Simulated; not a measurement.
# The cost of calculations on Nb3Rh4

The system is a slab of composition Nb3Rh4. A run at the r²SCAN level (7 atoms, 9×9×1 k mesh) finished in 32 s, on 4 threads of an Arm Neoverse V1. Every run below took under a minute.

Cell: 7 atoms, edges of 2.842, 2.842 and 26.427 Å, angles of 90°. Single points with forces and bands on a path, run with an electronic-structure code. Settings: a 9×9×1 k mesh; no spin polarisation. Each run used 4 threads of an Arm Neoverse V1.

| Method | Basis | Gap (eV) | Largest force (eV/Å) | Wall time | Notes |
| --- | --- | --- | --- | --- | --- |
| PBE | PAW, 420 eV | none | 1.077 | 14 s |  |
| PBEsol | PAW, 420 eV | none | 1.083 | 14 s |  |
| r²SCAN | PAW, 500 eV | none | 1.138 | 32 s | also fields on a grid |

No ratio to PBE is drawn for r²SCAN, since the runs differ in settings. The forces show that the atoms are well away from equilibrium.

The r²SCAN run was launched with `dft run input.yaml --threads 4 --pin off --max-ram 11264MiB --backend cpu --events-out ev --progress --plain --runs-dir out`.

Times are wall-clock times, each measured once on a shared host, where other jobs can slow it. The program was a development build of December 2026, and later builds may differ in speed. Results belong to these settings; their convergence is not shown here.
